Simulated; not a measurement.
# How long does CCSD(T) take for C4H6BClSi?

C4H6BClSi (SMILES B[Si]1(Cl)C=CC=C1) has 13 atoms, and is taken here as neutral and with spin multiplicity 1. A run at the CCSD(T)/def2-SVP level (136 basis functions) finished in 58 s, on 2 threads of an Intel Xeon at 2.5 GHz (Skylake/Cascade Lake). Every run below took under a minute.

Neighbour distances include: Si–Cl 2.08 Å, Si–C 1.87 Å, B–Si 2.00 Å, C–C 1.36 to 1.48 Å. Single points, computed with an electronic-structure code. Hardware for each run: 2 threads of an Intel Xeon at 2.5 GHz (Skylake/Cascade Lake).
- MP2 (def2-TZVPP, 323 functions; 15 frozen orbitals): 48 s; energy −929.18432 hartree, correlation energy −1.02586 hartree
- CCSD(T) (def2-SVP, 136 functions; 15 frozen orbitals): 58 s; energy −928.61858 hartree, correlation energy −0.91953 hartree

No ratio is drawn from the two times, since the runs differ in settings.

Another geometry was used too. Neighbour distances include: Si–Cl 2.05 Å, Si–C 1.90 Å, B–Si 1.95 Å, C–C 1.34 to 1.45 Å. Single point, computed with an electronic-structure code. Settings: def2-SVP (136 functions); no search from other starts. r²SCAN-D4 took 10 s on 2 threads of an Intel Xeon at 2.5 GHz (Skylake/Cascade Lake). Result: energy −930.01483 hartree, HOMO–LUMO gap 2.54 eV.

The CCSD(T)/def2-SVP run was launched with `dft run input.yaml --threads 2 --pin off --max-ram 5220MiB --events-out events.jsonl --progress --plain --runs-dir runs`.

Times are wall-clock times, each measured once on a shared host, where other jobs can slow it. The program was a development build of December 2026, and later builds may differ in speed. Unless noted, its times include a search for a lower state from other starts. Results belong to these settings; their convergence is not shown here.
